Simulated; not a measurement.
# CH4AlO: results and run times by method

CH4AlO has 7 atoms, and is taken here with a charge of +1 and with spin multiplicity 1. A run at the CCSD(T)/def2-TZVPP level (160 basis functions) finished in 17 s, on 2 threads of an Arm Neoverse V1. Every run below took under a minute.

Neighbour distances: Al–C 2.19 Å, C–O 1.54 Å, O–H 0.97 Å, C–H 1.09 Å. Single points, computed with an electronic-structure code. Settings: def2-TZVPP (160 functions). Each run used 2 threads of an Arm Neoverse V1.

| Method | Energy (hartree) | Correlation energy (hartree) | HOMO–LUMO gap (eV) | Wall time | Notes |
| --- | --- | --- | --- | --- | --- |
| PBE-D4 | −357.61123 | – | – | 1.5 s |  |
| r²SCAN-D4 | −357.78179 | – | – | 3.3 s |  |
| B3LYP-D4 | −357.91450 | – | – | 2.3 s |  |
| PBE0-D4 | −357.63760 | – | 4.11 | 2.1 s |  |
| ωB97M-V | −357.82209 | – | – | 7.0 s |  |
| CCSD(T) | −357.23002 | −0.50919 | – | 17 s | 7 frozen orbitals |

On like hardware and at like settings, r²SCAN-D4 took about 2.2 times as long as PBE-D4, ωB97M-V about 4.6 times and CCSD(T) about 11 times.

The CCSD(T) run was launched with `dft run in.yaml --threads 2 --pin off --events-out ev --progress --plain --max-ram 4352MiB`.

Times are wall-clock times, each measured once on a host shared with other jobs, which makes it rough. The times of the program are those of a development build of December 2026. Unless noted, its times include a search for a lower state from other starts. The results hold for the settings shown, and need not be converged.
